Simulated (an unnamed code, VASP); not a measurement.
# Timings for AuAg3S2: PBE, HSE06 and more

The system is a crystal of composition AuAg3S2. A run at the HSE06 level (6 atoms, 4×4×4 k mesh) took 97 s in the unnamed code, on 4 threads of an Arm Neoverse V1.

Cell: 6 atoms, space group R-3m, edges of 5.369 Å, angles of 95.1°, 25.47 Å³ per atom. Single points with forces and stress, run with the unnamed code. Settings: no spin polarisation.

| Method | Basis | k mesh | Gap (eV) | Pressure (GPa) | Largest force (eV/Å) | Wall time | Hardware | Notes |
| --- | --- | --- | --- | --- | --- | --- | --- | --- |
| PBE | PAW, 420 eV | 6×6×6 | 1.65 | 1.5 | 0.068 | 4.9 s | 4 threads, Arm Neoverse V1 | also bands on a path |
| r²SCAN | PAW, 500 eV | 4×4×4 | 1.96 | 0.0 | 0.001 | 6.6 s | 4 threads, Intel Xeon at 2.7 GHz | also fields on a grid |
| HSE06 | PAW, 420 eV | 4×4×4 | 2.70 | 1.3 | 0.050 | 97 s | 4 threads, Arm Neoverse V1 | also bands on a path and fields on a grid |
| PBE0 | PAW, 420 eV | 4×4×4 | 3.40 | 1.2 | 0.039 | 1.7 min | 4 threads, Arm Neoverse V1 | also bands on a path and fields on a grid |

No ratio to PBE is drawn for r²SCAN, HSE06 or PBE0, since the runs differ in hardware or settings.

The cell is the same as above. Single points with forces and stress, computed with VASP 6.6.1. Settings: no spin polarisation.

| Method | Basis | k mesh | Gap (eV) | Pressure (GPa) | Largest force (eV/Å) | Hardware | Notes |
| --- | --- | --- | --- | --- | --- | --- | --- |
| LDA | PAW (Ag, Au, S), 500 eV | 6×6×6 | 1.55 | −4.1 | 0.071 | 1 MPI rank, Intel Xeon Platinum 8559C (Emerald Rapids) | also fields on a grid |
| r²SCAN | PAW (Ag, Au, S), 550 eV | 6×6×6 | 1.94 | −0.3 | 0.001 | 1 MPI rank, Intel Xeon Platinum 8559C (Emerald Rapids) | also fields on a grid |
| HSE06 | PAW (Ag, Au, S), 400 eV | 2×2×2 | 2.75 | 1.6 | 0.025 | 1 MPI rank, Intel Xeon Platinum 8488C (Sapphire Rapids) |  |

Starting cell: 6 atoms, space group R-3m, edges of 5.421 Å, angles of 93.7°, 26.38 Å³ per atom. Relaxations of cell and atoms, computed with the unnamed code. Settings: a 4×4×4 k mesh; no spin polarisation. Hardware for each run: 4 threads of an Arm Neoverse V1.

| Method | Basis | Relaxed volume (Å³/atom) | Gap (eV) | Wall time |
| --- | --- | --- | --- | --- |
| PBEsol | PAW, 420 eV | 24.56 | 1.69 | 12 s |
| r²SCAN | PAW, 500 eV | 25.47 | 1.96 | 27 s |

No cost ratio is given, since the runs differ in settings.

The HSE06 (unnamed code) run was launched with `dft run input.yaml --threads 4 --pin off --max-ram 4608MiB --backend cpu --events-out ev --progress --plain --runs-dir out`.

Times are wall-clock times, each measured once on a host shared with other jobs, which makes it rough. The unnamed code was a development build of December 2026, and later builds may differ in speed. Gaps are read on the k mesh, which can miss the band edges. The results hold for the settings shown, and need not be converged.
